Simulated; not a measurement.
How long does CCSD(T) take for CH7GaSSi?

CH7GaSSi (SMILES [CH3][Ga]([SiH3])[SH]) has 11 atoms, and is taken here as neutral and with spin multiplicity 1. A run at the CCSD(T)/def2-TZVPP level (261 basis functions) took 2.3 min, on 4 threads of an Arm Neoverse V2.

Neighbour distances include: Ga–S 2.21 Å, Ga–Si 2.41 Å, Ga–C 1.97 Å, S–H 1.34 Å. Single points, run with an electronic-structure code. Hardware for each run: 4 threads of an Arm Neoverse V2.

Method     Basis                       Energy (hartree)  Correlation energy (hartree)  HOMO–LUMO gap (eV)  Dipole (D)  Wall time  Notes
PBE-D4     def2-TZVPP (261 functions)  −2654.26494       –                             4.17                1.84        2.8 s      also forces
r²SCAN-D4  def2-TZVPP (261 functions)  −2654.84724       –                             4.60                1.90        4.7 s      also forces
B3LYP-D4   def2-TZVPP (261 functions)  −2655.04843       –                             5.61                1.85        4.9 s      also forces
PBE0-D4    def2-TZVPP (261 functions)  −2654.37681       –                             6.07                –           3.3 s
ωB97X-V    def2-TZVPP (261 functions)  −2654.64104       –                             10.27               –           8.0 s
B2PLYP     def2-TZVPP (261 functions)  −2654.27804       –                             –                   –           4.8 s      20 frozen orbitals
MP2        def2-QZVPP (496 functions)  −2652.79921       −0.99919                      –                   –           20 s       20 frozen orbitals
CCSD(T)    def2-TZVPP (261 functions)  −2652.53687       −0.79879                      –                   –           2.3 min    20 frozen orbitals

On like hardware and at like settings, r²SCAN-D4/def2-TZVPP took about 1.6 times as long as PBE-D4/def2-TZVPP, and B3LYP-D4/def2-TZVPP about 1.7 times. No ratio to PBE-D4/def2-TZVPP is drawn for the other higher levels, since the runs differ in settings.

The CCSD(T)/def2-TZVPP run was launched with:
    dft run in.yaml --threads 4 --pin off --events-out ev --progress --plain --max-ram 10444MiB

Each time is the wall time of a single run on a shared host, where other jobs can slow it. The times of the program are those of a development build of December 2026. Unless noted, its times include a search for a lower state from other starts. The results hold for the settings shown, and need not be converged.
